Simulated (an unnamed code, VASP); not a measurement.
# The cost of calculations on Cs2LiCl3

The system is a crystal of composition Cs2LiCl3. A relaxation of cell and atoms at the r²SCAN+rVV10 level (6 atoms, 4×4×6 k mesh) finished in 92 s in the unnamed code, on 2 threads of an Arm Neoverse V2.

Starting cell: 6 atoms, space group Cmmm, edges of 8.267, 8.267 and 4.149 Å, angles of 90°, 90° and 133.8°, 34.13 Å³ per atom. Relaxation of cell and atoms, computed with the unnamed code. Settings: plane waves to 500 eV with PAW; a 4×4×6 k mesh; no spin polarisation. r²SCAN+rVV10 took 92 s on 2 threads of an Arm Neoverse V2. Result: relaxed volume 33.88 Å³/atom, gap 4.62 eV.

The cell is the same as at the start above. Single point with forces and stress, run with VASP 6.6.1. Settings: plane waves to 750 eV with PAW (Cl, Cs_sv, Li_sv); a 4×4×4 k mesh; no spin polarisation; PBEsol. Result: gap 4.13 eV, pressure 0.1 GPa, largest force 0.010 eV/Å.

The r²SCAN+rVV10 run was launched with `dft run input.yaml --threads 2 --pin off --max-ram 2211MiB --backend cpu --events-out ev --progress --plain --runs-dir out`.

Times are wall-clock times, each measured once on a host shared with other jobs, which makes it rough. The unnamed code was a development build of December 2026, and later builds may differ in speed. Gaps are read on the k mesh, which can miss the band edges. The results hold for the settings shown, and need not be converged.
